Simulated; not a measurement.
# InH3SeSO at 11 levels of theory: results, times and hardware

InH3SeSO (SMILES [OH][In]([SH])[SeH]) has 7 atoms, and is taken here as neutral and with spin multiplicity 1. A run at the CCSD(T)/def2-TZVPP level (213 basis functions) finished in 2.9 min, on 4 threads of an Arm Neoverse V1.

Neighbour distances include: In–Se 2.49 Å, In–S 2.37 Å, In–O 1.98 Å, Se–H 1.47 Å. Single points, computed with an electronic-structure code. Settings: core potential. Hardware for each run: 4 threads of an Arm Neoverse V1.

| Method | Basis | Energy (hartree) | Correlation energy (hartree) | HOMO–LUMO gap (eV) | Dipole (D) | Wall time | Notes |
| --- | --- | --- | --- | --- | --- | --- | --- |
| LDA | def2-TZVPP (213 functions) | −3061.39478 | – | 3.47 | – | 1.4 s |  |
| BLYP-D4 | def2-TZVPP (213 functions) | −3067.04206 | – | 3.48 | – | 2.4 s |  |
| B97M-V | def2-TZVPP (213 functions) | −3066.49028 | – | 4.13 | – | 11 s |  |
| r²SCAN-D4 | def2-TZVPP (213 functions) | −3067.05253 | – | 4.10 | 0.89 | 6.0 s | also forces |
| BHLYP-D4 | def2-TZVPP (213 functions) | −3066.92763 | – | 7.45 | – | 4.0 s |  |
| HSE06-D4 | def2-TZVPP (213 functions) | −3066.54575 | – | 4.85 | – | 4.0 s |  |
| PBE0-D4 | def2-TZVPP (213 functions) | −3066.55483 | – | 5.61 | – | 3.5 s |  |
| B2PLYP | def2-TZVPP (213 functions) | −3066.28549 | – | – | – | 6.5 s | 19 frozen orbitals |
| MP2 | def2-QZVPP (388 functions) | −3064.91050 | −1.50646 | – | – | 18 s | 19 frozen orbitals |
| RPA@PBE | def2-TZVPP (213 functions) | −3064.74993 | −1.47954 | – | – | 6.0 s | 19 frozen orbitals |
| CCSD(T) | def2-TZVPP (213 functions) | −3064.37220 | −1.03193 | – | – | 2.9 min | 19 frozen orbitals |

At the same numerical settings on the same kind of machine, B2PLYP/def2-TZVPP took about 4.8 times as long as LDA/def2-TZVPP, RPA@PBE/def2-TZVPP about 4.5 times and CCSD(T)/def2-TZVPP about 130 times. No ratio to LDA/def2-TZVPP is drawn for r²SCAN-D4/def2-TZVPP or MP2/def2-QZVPP, since the runs differ in settings.

The CCSD(T)/def2-TZVPP run was launched with `dft run in.yaml --threads 4 --pin off --events-out ev --progress --plain --max-ram 10444MiB`.

Each time is the wall time of a single run on a host shared with other jobs, which makes it rough. The times of the program are those of a development build of December 2026. Unless noted, its times include a search for a lower state from other starts. Results belong to these settings; their convergence is not shown here.
